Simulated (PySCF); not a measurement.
# C5H7ClO: results and run times by method

C5H7ClO (SMILES C=C(CC)C(=O)Cl) has 14 atoms, and is taken here as neutral and with spin multiplicity 1. An NMR calculation at the PBE0/pcSseg-1 level (161 basis functions) took 15 s in PySCF, on 1 thread of an Intel Xeon 6975P-C (Granite Rapids).

Neighbour distances: C–Cl 1.77 Å, C–O 1.22 Å, C–C 1.35 to 1.55 Å, C–H 1.06 to 1.18 Å. TDDFT calculation with polarisability, run with PySCF 2.14.0 (with in-house routines). Settings: def2-SVPD (206 functions); density fitting. CAM-B3LYP (5 singlets and 2 triplets) took 25 s on 1 thread of an Intel Xeon 6975P-C (Granite Rapids). Result: lowest singlet excitation 4.36 eV, HOMO–LUMO gap 8.26 eV.

The geometry is the same as above. NMR calculation with field gradients, computed with PySCF 2.14.0 (with in-house routines). Settings: pcSseg-1 (161 functions); density fitting. PBE0 took 15 s on 1 thread of an Intel Xeon 6975P-C (Granite Rapids). Result: mean C shielding 76.2 ppm, mean H shielding 27.86 ppm, HOMO–LUMO gap 5.91 eV.

Times are wall-clock times, each measured once on a host shared with other jobs, which makes it rough. Results belong to these settings; their convergence is not shown here.
